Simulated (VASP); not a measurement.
# What PBE and r²SCAN cost for Ni2H

The system is a crystal of composition Ni2H. A run at the r²SCAN level (3 atoms, 12×12×12 k mesh) took 5.1 min in VASP, with 1 MPI rank on an AMD EPYC (Zen 3). Every run below took under ten minutes.

Cell: 3 atoms, space group Fm-3m, edges of 3.341 Å, angles of 60°, 8.79 Å³ per atom. Single points, run with VASP 6.6.1. Settings: plane waves to 600 eV with PAW (H, Ni); a 16×16×16 k mesh; no spin polarisation. Hardware for each run: 1 MPI rank on an Intel Xeon.

| Method | Gap (eV) | Pressure (GPa) | Wall time |
| --- | --- | --- | --- |
| PBE | none | −0.2 | 80 s |
| RPBE | none | 4.4 | 75 s |

Another cell: 3 atoms, space group Fm-3m, edges of 3.477 Å, angles of 60°, 9.91 Å³ per atom. Single point with fields on a grid, computed with VASP 6.6.1. Settings: plane waves to 660 eV with PAW (H, Ni); a 12×12×12 k mesh; no spin polarisation. r²SCAN took 5.1 min with 1 MPI rank on an AMD EPYC (Zen 3). Result: no gap, pressure −19.7 GPa.

The time of r²SCAN includes a first step with PBE, which took 70 s.

Each step of the r²SCAN run was launched with `mpirun -np 1 vasp_std > vasp.out`.

Each time is the wall time of a single run on a host shared with other jobs, which makes it rough. Results belong to these settings; their convergence is not shown here.
